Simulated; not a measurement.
# C4H8BF2N at 3 levels of theory: results, times and hardware

C4H8BF2N (SMILES N=CCCCB(F)F) has 16 atoms, and is taken here as neutral and with spin multiplicity 1. A run at the CCSD(T)/def2-SVP level (152 basis functions) needed 40 s, on 4 threads of an Arm Neoverse V2. Every run below took under a minute.

Neighbour distances include: B–F 1.34 Å, C–N 1.28 Å, C–C 1.51 to 1.53 Å, B–C 1.56 Å. Single points, run with an electronic-structure code. Hardware for each run: 4 threads of an Arm Neoverse V2.
- MP2 (def2-TZVPP, 360 functions; 8 frozen orbitals): 8.4 s; energy −435.90919 hartree, correlation energy −1.46796 hartree
- CCSD(T) (def2-SVP, 152 functions; 8 frozen orbitals): 40 s; energy −435.19335 hartree, correlation energy −1.26369 hartree

No cost ratio is given, since the runs differ in settings.

Another geometry was used too. Neighbour distances include: B–F 1.32 Å, C–N 1.25 Å, C–C 1.50 to 1.53 Å, B–C 1.58 Å. Single point, run with an electronic-structure code. Settings: def2-SVP (152 functions); no search from other starts. r²SCAN-D4 took 1.4 s on 4 threads of an Arm Neoverse V2. Result: energy −436.08350 hartree.

The CCSD(T)/def2-SVP run was launched with `dft run input.yaml --threads 4 --pin off --max-ram 7830MiB --events-out events.jsonl --progress --plain --runs-dir runs`.

Each time is the wall time of a single run on a host shared with other jobs, which makes it rough. The times of the program are those of a development build of December 2026. Unless noted, its times include a search for a lower state from other starts. Results belong to these settings; their convergence is not shown here.
